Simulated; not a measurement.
# TaH3OF4 at 2 levels of theory: results, times and hardware

TaH3OF4 has 9 atoms, and is taken here as neutral and with spin multiplicity 1. A geometry optimisation at the B3LYP-D4/def2-SVP level (117 basis functions) needed 29 s, on 4 threads of an Arm Neoverse V1. Every run below took under a minute.

Neighbour distances at the start: Ta–F 1.86 to 1.89 Å, Ta–H 1.79 Å, O–H 0.97 to 0.99 Å. No bond of normal length joins TaHF4 and H2O, which come within 1.87 Å. Geometry optimisation, computed with an electronic-structure code. Settings: def2-SVP (117 functions); core potential. B3LYP-D4 took 29 s on 4 threads of an Arm Neoverse V1. Result: energy −533.36252 hartree, dipole 4.65 D.

Neighbour distances at the start: Ta–F 1.87 to 1.90 Å, Ta–H 1.79 Å, O–H 0.98 to 0.99 Å. No bond of normal length joins TaHF4 and H2O, which come within 1.86 Å. Geometry optimisation, computed with an electronic-structure code. Settings: def2-SVP (117 functions); core potential. PBE-D4 took 29 s on 2 threads of an Arm Neoverse V2. Result: energy −532.92025 hartree, dipole 4.29 D.

The B3LYP-D4 run was launched with `dft run input.yaml --threads 4 --pin off --max-ram 5120MiB --backend cpu --events-out ev --progress --plain --runs-dir out`.

Each time is the wall time of a single run on a host shared with other jobs, which makes it rough. The program was a development build of December 2026, and later builds may differ in speed. Unless noted, its times include a search for a lower state from other starts. Results belong to these settings; their convergence is not shown here.
